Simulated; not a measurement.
# NaHF at 2 levels of theory: results, times and hardware

NaHF has 3 atoms, and is taken here as neutral and with spin multiplicity 2. A run at the MP2/aug-cc-pVTZ level took 3.1 s, on 1 thread of an Arm Neoverse V2. Every run below took under ten seconds.

Neighbour distances: Na–F 2.20 Å, Na–H 1.67 Å, F–H 0.82 Å. Single point with forces, run with an electronic-structure code. Settings: aug-cc-pVTZ; unrestricted. PBE0-D4 took 4.1 s on 1 thread of an Arm Neoverse V1. Result: energy −262.53092 hartree, dipole 0.96 D.

Another geometry was used too. Neighbour distances: Na–F 2.75 Å, Na–H 1.96 Å, F–H 0.79 Å. Single point with forces, computed with an electronic-structure code. Settings: aug-cc-pVTZ; unrestricted. MP2 took 3.1 s on 1 thread of an Arm Neoverse V2. Result: energy −262.17076 hartree, correlation energy −0.29501 hartree.

The MP2 run was launched with `dft run input.yaml --threads 1 --pin off --max-ram 2560MiB --backend cpu --events-out ev --progress --plain --runs-dir out`.

Times are wall-clock times, each measured once on a shared host, where other jobs can slow it. The program was a development build of December 2026, and later builds may differ in speed. Unless noted, its times include a search for a lower state from other starts. Results belong to these settings; their convergence is not shown here.
